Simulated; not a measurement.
# How long does CCSD(T) take for AlSiH2OCl?

AlSiH2OCl has 6 atoms, and is taken here as neutral and with spin multiplicity 1. A run at the CCSD(T)/def2-TZVP level (154 basis functions) took 63 s, on 1 thread of an Arm Neoverse N1.

Neighbour distances include: Si–Cl 2.36 Å, Al–Cl 2.46 Å, Al–Si 2.89 Å, Si–O 1.61 Å. Single points, run with an electronic-structure code. Each one ran with 1 thread of an Arm Neoverse N1.

| Method | Basis | Energy (hartree) | Correlation energy (hartree) | HOMO–LUMO gap (eV) | Dipole (D) | Wall time | Notes |
| --- | --- | --- | --- | --- | --- | --- | --- |
| PBE0 | def2-TZVPD (190 functions) | −1068.26124 | – | 5.55 | 2.24 | 20 s | also forces |
| CCSD(T) | def2-TZVP (154 functions) | −1067.22634 | −0.65946 | – | – | 63 s | 16 frozen orbitals |

No ratio is drawn from the two times, since the runs differ in settings.

The CCSD(T)/def2-TZVP run was launched with `dft run input.yaml --threads 1 --pin off --max-ram 2610MiB --events-out events.jsonl --progress --plain --runs-dir runs`.

Each time is the wall time of a single run on a host shared with other jobs, which makes it rough. The program was a development build of December 2026, and later builds may differ in speed. Unless noted, its times include a search for a lower state from other starts. The results hold for the settings shown, and need not be converged.
